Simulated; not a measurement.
# What PBE and CCSD(T) cost for Al2H3SO

Al2H3SO has 7 atoms, and is taken here with a charge of −1 and with spin multiplicity 1. A run at the CCSD(T)/def2-TZVPPD level (238 basis functions) took 3.0 min, on 2 threads of an Intel Xeon 6975P-C (Granite Rapids). Every run below took under five minutes.

Neighbour distances include: Al–S 2.23 to 2.27 Å, Al–Al 2.51 Å, Al–O 1.75 Å, Al–H 1.62 to 1.63 Å. Single points, computed with an electronic-structure code. Settings: def2-TZVPPD (238 functions). Hardware for each run: 2 threads of an Intel Xeon 6975P-C (Granite Rapids).

| Method | Energy (hartree) | Correlation energy (hartree) | HOMO–LUMO gap (eV) | Wall time | Notes |
| --- | --- | --- | --- | --- | --- |
| PBE-D4 | −959.79441 | – | – | 3.2 s |  |
| r²SCAN-D4 | −960.19914 | – | – | 6.5 s |  |
| B3LYP-D4 | −960.38776 | – | – | 5.5 s |  |
| PBE0-D4 | −959.86962 | – | 3.59 | 5.0 s |  |
| ωB97M-V | −960.23257 | – | – | 15 s |  |
| CCSD(T) | −958.84189 | −0.65682 | – | 3.0 min | 16 frozen orbitals |

At the same numerical settings on the same kind of machine, r²SCAN-D4 took about 2.0 times as long as PBE-D4, ωB97M-V about 4.5 times and CCSD(T) about 56 times.

The CCSD(T) run was launched with `dft run in.yaml --threads 2 --pin off --events-out ev --progress --plain --max-ram 4352MiB`.

Times are wall-clock times, each measured once on a host shared with other jobs, which makes it rough. The times of the program are those of a development build of December 2026. Unless noted, its times include a search for a lower state from other starts. Results belong to these settings; their convergence is not shown here.
